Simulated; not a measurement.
# The cost of calculations on CH6NO3V

CH6NO3V (SMILES C[N]=[V]([OH])([OH])[OH]) has 12 atoms, and is taken here as neutral and with spin multiplicity 3, which need not be its ground state. A run at the PBE0/def2-SVPD level (191 basis functions) took 55 s, on 2 threads of an Arm Neoverse V1. Every run below took under a minute.

Neighbour distances include: V–O 1.76 to 1.78 Å, V–N 1.60 Å, C–N 1.41 Å, O–H 0.96 to 0.97 Å. Single point, computed with an electronic-structure code. Settings: def2-SVPD (191 functions); unrestricted. PBE0 took 55 s on 2 threads of an Arm Neoverse V1. Result: energy −1265.26409 hartree.

Another geometry was used too. Neighbour distances include: V–O 1.66 to 1.68 Å, V–N 1.59 Å, C–N 1.40 Å, O–H 0.96 Å. Single point, run with an electronic-structure code. Settings: def2-SVP (131 functions); unrestricted; no search from other starts. r²SCAN-D4 took 13 s on 2 threads of an Arm Neoverse V1. Result: energy −1265.58700 hartree.

The PBE0/def2-SVPD run was launched with `dft run input.yaml --threads 2 --pin off --max-ram 6090MiB --events-out events.jsonl --progress --plain --runs-dir runs`.

Each time is the wall time of a single run on a host shared with other jobs, which makes it rough. The times of the program are those of a development build of December 2026. Unless noted, its times include a search for a lower state from other starts. The results hold for the settings shown, and need not be converged.
